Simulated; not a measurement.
# What PBE and CCSD(T) cost for SnBr2

SnBr2 has 3 atoms, and is taken here with a charge of +1 and with spin multiplicity 4, which need not be its ground state. A run at the CCSD(T)/def2-SVP level (90 basis functions) finished in 7.5 s, on 4 threads of an Arm Neoverse V2, building on an earlier run.

Neighbour distances: Sn–Br 2.63 Å. Single points, run with an electronic-structure code. Settings: unrestricted; no search from other starts. Hardware for each run: 4 threads of an Arm Neoverse V2.

| Method | Basis | Energy (hartree) | Correlation energy (hartree) | Wall time | Notes |
| --- | --- | --- | --- | --- | --- |
| PBE-D4 | def2-TZVP (146 functions) | −5361.50656 | – | 2.4 s | core potential; started from an earlier run |
| revPBE-D4 | def2-TZVP (146 functions) | −5361.89248 | – | 2.0 s | core potential; started from an earlier run |
| r²SCAN-D4 | def2-TZVP (146 functions) | −5362.32027 | – | 5.5 s | core potential; started from an earlier run |
| HF | STO-3G (63 functions) | −11052.43121 | – | 1.6 s |  |
| HSE06-D4 | def2-TZVP (146 functions) | −5361.68772 | – | 3.6 s | core potential; started from an earlier run |
| LC-ωPBE | def2-TZVP (146 functions) | −5361.55791 | – | 17 s | core potential; started from an earlier run |
| PBE0-D4 | def2-TZVP (146 functions) | −5361.67900 | – | 4.1 s | core potential; started from an earlier run |
| PBE-QIDH | def2-TZVP (146 functions) | −5360.84058 | – | 13 s | 22 frozen orbitals; core potential; started from an earlier run |
| MP2 | def2-TZVP (146 functions) | −5358.66023 | −0.78133 | 6.0 s | 22 frozen orbitals; core potential; started from an earlier run |
| RPA@PBE | def2-TZVP (146 functions) | −5359.00224 | −1.19172 | 3.9 s | 22 frozen orbitals; core potential; started from an earlier run |
| CCSD(T) | def2-SVP (90 functions) | −5357.77758 | −0.54035 | 7.5 s | 22 frozen orbitals; core potential; started from an earlier run |

No ratio to PBE-D4/def2-TZVP is drawn for the higher levels, because of different settings or a start from an earlier run.

The CCSD(T)/def2-SVP run was launched with `dft run in.yaml --threads 4 --pin off --events-out ev --progress --plain --max-ram 3916MiB`.

Times are wall-clock times, each measured once on a host shared with other jobs, which makes it rough. The program was a development build of December 2026, and later builds may differ in speed. The results hold for the settings shown, and need not be converged.
